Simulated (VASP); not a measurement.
# What PBE and r²SCAN cost for NpC

The system is a crystal of composition NpC. A run at the r²SCAN level (2 atoms, 12×12×12 k mesh) needed 8.7 min in VASP, with 1 MPI rank on an Intel Xeon Platinum 8375C (Ice Lake). Every run below took under ten minutes.

Cell: 2 atoms, space group Pm-3m, edges of 2.995 Å, angles of 90°, 13.43 Å³ per atom. Single points, computed with VASP 6.6.1. Settings: a 12×12×12 k mesh.
- PBE (plane waves to 600 eV with PAW (C, Np); no spin polarisation): 31 s with 1 MPI rank on an AMD EPYC 7R13 (Zen 3); no gap, pressure −12.4 GPa
- r²SCAN (plane waves to 880 eV with PAW (C, Np); spin-polarised; also populations and fields on a grid): 8.7 min with 1 MPI rank on an Intel Xeon Platinum 8375C (Ice Lake); no gap, pressure 8.4 GPa, net moment 2.92 μB

No cost ratio is given, since the runs differ in hardware and settings. The time of r²SCAN includes a first step with PBE, which took 2.0 min.

Each step of the r²SCAN run was launched with `mpirun -np 1 vasp_std > vasp.out`.

Times are wall-clock times, each measured once on a host shared with other jobs, which makes it rough. Some runs may not have reached the lowest state. Results belong to these settings; their convergence is not shown here.
